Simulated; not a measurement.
# What PBE and CCSD(T) cost for Si2H3OCl

Si2H3OCl has 7 atoms, and is taken here as neutral and with spin multiplicity 1. A run at the CCSD(T)/def2-TZVPP level (199 basis functions) needed 52 s, on 2 threads of an Arm Neoverse V2. Every run below took under a minute.

Neighbour distances include: Si–Cl 2.04 Å, Si–Si 2.22 Å, Si–O 1.63 Å, Si–H 1.54 to 1.65 Å. Single points, computed with an electronic-structure code. Settings: def2-TZVPP (199 functions). Each run used 2 threads of an Arm Neoverse V2.
- PBE-D4: 2.1 s; energy −1115.76733 hartree
- r²SCAN-D4: 4.4 s; energy −1116.20445 hartree
- B3LYP-D4: 2.9 s; energy −1116.38694 hartree
- PBE0-D4: 3.2 s; energy −1115.85277 hartree, HOMO–LUMO gap 5.98 eV
- ωB97M-V: 9.5 s; energy −1116.23583 hartree
- CCSD(T) (16 frozen orbitals): 52 s; energy −1114.80769 hartree, correlation energy −0.73991 hartree

On like hardware and at like settings, r²SCAN-D4 took about 2.1 times as long as PBE-D4, ωB97M-V about 4.4 times and CCSD(T) about 24 times.

The CCSD(T) run was launched with `dft run in.yaml --threads 2 --pin off --events-out ev --progress --plain --max-ram 4352MiB`.

Each time is the wall time of a single run on a host shared with other jobs, which makes it rough. The times of the program are those of a development build of December 2026. Unless noted, its times include a search for a lower state from other starts. The results hold for the settings shown, and need not be converged.
